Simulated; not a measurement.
# The cost of calculations on ReH9

ReH9 has 10 atoms, and is taken here with a charge of −2 and with spin multiplicity 1. A run at the CCSD(T)/def2-TZVPPD level (212 basis functions) needed 62 s, on 4 threads of an Arm Neoverse V1, building on an earlier run. Every run below took under five minutes.

Neighbour distances: Re–H 1.69 to 1.73 Å. Single points, computed with an electronic-structure code. Settings: no search from other starts; core potential; started from an earlier run. Each one ran with 4 threads of an Arm Neoverse V1.

| Method | Basis | Energy (hartree) | Correlation energy (hartree) | HOMO–LUMO gap (eV) | Wall time | Notes |
| --- | --- | --- | --- | --- | --- | --- |
| BLYP-D4 | def2-TZVPD (124 functions) | −83.56056 | – | 3.44 | 1.1 s |  |
| PBE-D4 | def2-TZVPD (124 functions) | −83.62318 | – | 3.46 | 0.90 s |  |
| r²SCAN-D4 | def2-TZVPD (124 functions) | −83.62124 | – | 4.17 | 1.8 s |  |
| HF | def2-TZVPD (124 functions) | −82.48332 | – | 8.61 | 0.35 s |  |
| BHLYP-D4 | def2-TZVPD (124 functions) | −83.39518 | – | 6.25 | 1.1 s |  |
| LC-ωPBE | def2-TZVPD (124 functions) | −83.61414 | – | 8.46 | 1.1 s |  |
| ωB97M-V | def2-TZVPD (124 functions) | −83.42769 | – | 7.56 | 4.4 s |  |
| PBE-QIDH | def2-TZVPD (124 functions) | −83.41305 | – | – | 1.6 s | no frozen orbitals |
| MP2 | def2-TZVPD (124 functions) | −83.16969 | −0.68637 | – | 0.60 s | no frozen orbitals |
| RPA@PBE | def2-TZVPD (124 functions) | −83.42993 | −0.97255 | – | 2.0 s | no frozen orbitals |
| CCSD(T) | def2-TZVPPD (212 functions) | −83.30646 | −0.81941 | – | 62 s | no frozen orbitals |

No ratio to PBE-D4/def2-TZVPD is drawn for the higher levels, because of different settings or a start from an earlier run. The highest filled level lies above zero in at least one run, where the extra charge is then held only by the finite basis.

The CCSD(T)/def2-TZVPPD run was launched with `dft run in.yaml --threads 4 --pin off --events-out ev --progress --plain --max-ram 3916MiB`.

Each time is the wall time of a single run on a shared host, where other jobs can slow it. The program was a development build of December 2026, and later builds may differ in speed. Results belong to these settings; their convergence is not shown here.
